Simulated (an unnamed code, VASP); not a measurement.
# The cost of calculations on In8Ga7P15

The system is an interface cell of composition In8Ga7P15. A run at the HSE06 level (30 atoms, 4×4×1 k mesh) took 21 s in the unnamed code, on one NVIDIA GB200 GPU and 8 threads of an Arm Neoverse V2.

Cell: 30 atoms, edges of 4.156, 4.156 and 48.406 Å, angles of 90°, 90° and 120°. Single points with forces, populations and analysis of states, computed with the unnamed code. Settings: a 4×4×1 k mesh; no spin polarisation. Each run used one NVIDIA GB200 GPU and 8 threads of an Arm Neoverse V2.

| Method | Basis | Gap (eV) | Largest force (eV/Å) | Wall time |
| --- | --- | --- | --- | --- |
| r²SCAN | PAW, 500 eV | 0.36 | 0.076 | 2.7 s |
| HSE06 | PAW, 420 eV | 0.80 | 0.041 | 21 s |

No cost ratio is given, since the runs differ in settings.

The cell is the same as above. Single point with forces and stress, computed with VASP 6.6.1. Settings: plane waves to 400 eV with PAW (Ga_d, In_d, P); a 6×6×1 k mesh; no spin polarisation. PBEsol result: gap 0.14 eV, largest force 0.018 eV/Å.

The HSE06 run was launched with `dft run in.yaml --threads 8 --pin off --max-ram 118750MiB --runs-dir r --events-out ev --progress --plain --backend cuda --devices 0, --max-vram 170GiB`.

Times are wall-clock times, each measured once on a host shared with other jobs, which makes it rough. Other jobs may have used the GPU too. The unnamed code was a development build of December 2026, and later builds may differ in speed. Gaps lie between the cell's highest filled and lowest empty level on the k mesh. Results belong to these settings; their convergence is not shown here.
